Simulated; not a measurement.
# C3H3LiO: results and run times by method

C3H3LiO (SMILES [Li][O]C1=CC1) has 8 atoms, and is taken here as neutral and with spin multiplicity 1. A run at the r²SCAN-D4/def2-SVP level (80 basis functions) needed 2.4 s, on 2 threads of an Intel Xeon at 2.5 GHz (Skylake/Cascade Lake). Every run below took under ten seconds.

Neighbour distances: C–O 1.30 Å, C–C 1.30 to 1.51 Å, Li–O 1.56 Å, C–H 1.06 to 1.09 Å. Single points, run with an electronic-structure code. Hardware for each run: 2 threads of an Intel Xeon at 2.5 GHz (Skylake/Cascade Lake).

| Method | Basis | Energy (hartree) | HOMO–LUMO gap (eV) | Wall time | Notes |
| --- | --- | --- | --- | --- | --- |
| r²SCAN-D4 | def2-SVP (80 functions) | −198.55544 | 2.71 | 2.4 s | no search from other starts |
| HF | STO-3G (28 functions) | −195.05738 | – | 0.84 s |  |

No cost ratio is given, since the runs differ in settings.

The r²SCAN-D4/def2-SVP run was launched with `dft run input.yaml --threads 2 --pin off --max-ram 4350MiB --events-out events.jsonl --progress --plain --runs-dir runs`.

Each time is the wall time of a single run on a shared host, where other jobs can slow it. The times of the program are those of a development build of December 2026. Unless noted, its times include a search for a lower state from other starts. The results hold for the settings shown, and need not be converged.
